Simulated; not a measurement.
Timings for C3H3Zn: r²SCAN, CCSD(T) and more

C3H3Zn (SMILES C#C[CH2][Zn]) has 7 atoms, and is taken here as neutral and with spin multiplicity 2. A run at the CCSD(T)/def2-SVP level (88 basis functions) finished in 45 s, on 2 threads of an Intel Xeon at 2.5 GHz (Skylake/Cascade Lake). Every run below took under a minute.

Neighbour distances: Zn–C 2.07 Å, C–C 1.22 to 1.43 Å, C–H 1.07 to 1.10 Å. Single points, computed with an electronic-structure code. Settings: unrestricted. Hardware for each run: 2 threads of an Intel Xeon at 2.5 GHz (Skylake/Cascade Lake).

Method   Basis                       Energy (hartree)  Correlation energy (hartree)  Wall time  Notes
MP2      def2-TZVPP (199 functions)  −1894.38204       −1.28629                      23 s       8 frozen orbitals
CCSD(T)  def2-SVP (88 functions)     −1893.48938       −0.76873                      45 s       8 frozen orbitals

No ratio is drawn from the two times, since the runs differ in settings.

Another geometry was used too. Neighbour distances: Zn–C 2.26 Å, C–C 1.21 to 1.40 Å, C–H 1.05 to 1.09 Å. Single point, run with an electronic-structure code. Settings: def2-SVP (88 functions); unrestricted; no search from other starts. r²SCAN-D4 took 4.5 s on 2 threads of an Intel Xeon at 2.5 GHz (Skylake/Cascade Lake). Result: energy −1894.96628 hartree.

The CCSD(T)/def2-SVP run was launched with:
    dft run input.yaml --threads 2 --pin off --max-ram 4350MiB --events-out events.jsonl --progress --plain --runs-dir runs

Times are wall-clock times, each measured once on a shared host, where other jobs can slow it. The times of the program are those of a development build of December 2026. Unless noted, its times include a search for a lower state from other starts. Results belong to these settings; their convergence is not shown here.
